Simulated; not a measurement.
# The cost of calculations on In2N2

In2N2 has 4 atoms, and is taken here with a charge of −1 and with spin multiplicity 2. A run at the PBE0-D4/def2-TZVPD level (186 basis functions) took 10 s, on 4 threads of an Intel Xeon 6975P-C (Granite Rapids), building on an earlier run.

Neighbour distances: In–In 2.93 Å, In–N 2.13 to 2.14 Å. Single points, run with an electronic-structure code. Settings: def2-TZVPD (186 functions); unrestricted; no search from other starts; core potential; started from an earlier run. Each run used 4 threads of an Intel Xeon 6975P-C (Granite Rapids).

| Method | Energy (hartree) | Wall time | Notes |
| --- | --- | --- | --- |
| BLYP-D4 | −489.67880 | 4.5 s |  |
| PBE-D4 | −489.65311 | 4.4 s | also forces |
| r²SCAN-D4 | −489.83666 | 11 s |  |
| BHLYP-D4 | −489.50270 | 11 s |  |
| PBE0-D4 | −489.61116 | 10 s |  |

No ratio to PBE-D4 is drawn for r²SCAN-D4, BHLYP-D4 or PBE0-D4, since the runs differ in settings. The highest filled level lies above zero in at least one run, where the extra charge is then held only by the finite basis. ⟨S²⟩ of the unrestricted determinant reaches 1.40, against 0.75 for a pure spin state.

The PBE0-D4 run was launched with `dft run in.yaml --threads 4 --pin off --events-out ev --progress --plain --max-ram 4787MiB`.

Times are wall-clock times, each measured once on a host shared with other jobs, which makes it rough. The times of the program are those of a development build of December 2026. The results hold for the settings shown, and need not be converged.
